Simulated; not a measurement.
The cost of calculations on C4H16Cl2CoN4

C4H16Cl2CoN4 has 27 atoms, and is taken here with a charge of +1 and with spin multiplicity 3, which need not be its ground state. A run at the RPA@PBE/def2-TZVP level (463 basis functions) needed 6.5 s, on one NVIDIA H100 GPU and 2 threads of an AMD EPYC 7R13 (Zen 3), building on an earlier run. Every run below took under a minute.

Neighbour distances include: Co–Cl 2.23 to 2.24 Å, Co–N 1.98 to 2.19 Å, C–N 1.47 to 1.48 Å, C–C 1.52 Å. Single points, run with an electronic-structure code. Settings: def2-TZVP (463 functions); unrestricted; no search from other starts; started from an earlier run. Each one ran with one NVIDIA H100 GPU and 2 threads of an AMD EPYC 7R13 (Zen 3).

Method      Energy (hartree)  Correlation energy (hartree)  Wall time  Notes
PBE-D4      −2683.32329       –                             8.5 s      density fitting
B97M-V      −2683.81311       –                             9.0 s      density fitting
r²SCAN-D4   −2684.11002       –                             13 s       density fitting
HF          −2679.04762       –                             3.9 s      density fitting
PBE0-D4     −2683.41539       –                             12 s       density fitting
r²SCANh-D4  −2684.06164       –                             12 s       density fitting
MP2         −2681.50133       −2.45349                      6.0 s      23 frozen orbitals
RPA@PBE     −2682.76324       −3.97854                      6.5 s      23 frozen orbitals

No ratio to PBE-D4 is drawn for the higher levels, because of different settings or a start from an earlier run. ⟨S²⟩ of the unrestricted determinant reaches 2.31, against 2.00 for a pure spin state.

The RPA@PBE run was launched with:
    dft run in.yaml --threads 2 --pin off --events-out ev --progress --plain --max-ram 22528MiB --backend cuda --devices 0, --max-vram 18GiB

Times are wall-clock times, each measured once on a shared host, where other jobs can slow it. Other jobs may have used the GPU too. The times of the program are those of a development build of December 2026. The results hold for the settings shown, and need not be converged.
